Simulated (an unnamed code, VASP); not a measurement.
Timings for Al7As8: r²SCAN

The system is a supercell of composition Al7As8 with a charge of −2 per cell. A run at the r²SCAN level (15 atoms, 4×4×4 k mesh) needed 3.4 min in the unnamed code, on 2 threads of an Arm Neoverse V2, building on an earlier run.

Starting cell: 15 atoms, edges of 8.100 Å, angles of 60°, 25.06 Å³ per atom. Relaxation of the atoms, computed with VASP 6.6.1. Further output: populations. Settings: plane waves to 450 eV with PAW (Al, As); a 1×1×1 k mesh; spin-polarised; PBE. Result: no gap, net moment 5.00 μB.

Another structure of this composition: 15 atoms, edges of 7.935 Å, angles of 60°, 23.55 Å³ per atom. Single point with forces, stress, DOS, Bader charges, populations and fields on a grid, run with the unnamed code. Settings: plane waves to 500 eV with PAW; a 4×4×4 k mesh; spin-polarised; started from an earlier run. r²SCAN took 3.4 min on 2 threads of an Arm Neoverse V2. Result: no gap, largest force 1.133 eV/Å, net moment 0.89 μB.

The forces show that the atoms are well away from equilibrium.

The r²SCAN run was launched with:
    dft run input.yaml --threads 2 --pin off --max-ram 5120MiB --backend cpu --events-out ev --progress --plain --runs-dir out

Each time is the wall time of a single run on a host shared with other jobs, which makes it rough. The unnamed code was a development build of December 2026, and later builds may differ in speed. The 1×1×1 mesh is coarse. Results belong to these settings; their convergence is not shown here.
